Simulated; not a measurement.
# What PBE and B2PLYP cost for C12H8CrO5

C12H8CrO5 has 26 atoms, and is taken here as neutral and with spin multiplicity 1. A run at the B2PLYP/def2-TZVP level (620 basis functions) finished in 13 s, on one NVIDIA H100 GPU and 2 threads of an AMD EPYC 7R13 (Zen 3), building on an earlier run.

Neighbour distances: Cr–O 1.57 to 1.88 Å, C–O 1.34 Å, C–C 1.40 to 1.43 Å, C–H 1.10 Å. Single points, run with an electronic-structure code. Settings: def2-TZVP (620 functions); no search from other starts; density fitting. Hardware for each run: one NVIDIA H100 GPU and 2 threads of an AMD EPYC 7R13 (Zen 3).
- PBE-D4 (started from an earlier run): 8.0 s; energy −1881.98972 hartree
- r²SCAN-D4 (started from an earlier run): 7.5 s; energy −1882.66458 hartree
- BHLYP-D4 (started from an earlier run): 10 s; energy −1882.46415 hartree, HOMO–LUMO gap 1.03 eV
- HSE06-D4 (started from an earlier run): 7.0 s; energy −1881.84925 hartree, HOMO–LUMO gap 0.04 eV
- PBE0-D4: 9.5 s; energy −1881.89673 hartree, HOMO–LUMO gap 0.68 eV
- B2PLYP (22 frozen orbitals; started from an earlier run): 13 s; energy −1882.23554 hartree

No ratio to PBE-D4 is drawn for the higher levels, because of different settings or a start from an earlier run.

The B2PLYP run was launched with `dft run in.yaml --threads 2 --pin off --events-out ev --progress --plain --max-ram 32768MiB --backend cuda --devices 0, --max-vram 18GiB`.

Each time is the wall time of a single run on a shared host, where other jobs can slow it. Other jobs may have used the GPU too. The program was a development build of December 2026, and later builds may differ in speed. The results hold for the settings shown, and need not be converged.
